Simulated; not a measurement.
# Timings for NbRu2Al: PBE and r²SCAN

The system is a crystal of composition NbRu2Al. A relaxation of cell and atoms at the r²SCAN level (4 atoms, 14×14×14 k mesh) needed 68 s, on 1 thread of an Intel Xeon Platinum 8488C (Sapphire Rapids). Every run below took under five minutes.

Starting cell: 4 atoms, space group Fm-3m, edges of 4.365 Å, angles of 60°, 14.71 Å³ per atom. Relaxations of cell and atoms, computed with an electronic-structure code. Settings: a 14×14×14 k mesh; no spin polarisation.
- PBE (plane waves to 420 eV with PAW): 17 s on 1 thread of an Intel Xeon 6975P-C (Granite Rapids); relaxed volume 14.79 Å³/atom, no gap
- r²SCAN (plane waves to 500 eV with PAW): 68 s on 1 thread of an Intel Xeon Platinum 8488C (Sapphire Rapids); relaxed volume 14.57 Å³/atom, no gap

No cost ratio is given, since the runs differ in hardware and settings.

The r²SCAN run was launched with `dft run input.yaml --threads 1 --pin off --max-ram 2560MiB --backend cpu --events-out ev --progress --plain --runs-dir out`.

Times are wall-clock times, each measured once on a shared host, where other jobs can slow it. The times of the program are those of a development build of December 2026. Results belong to these settings; their convergence is not shown here.
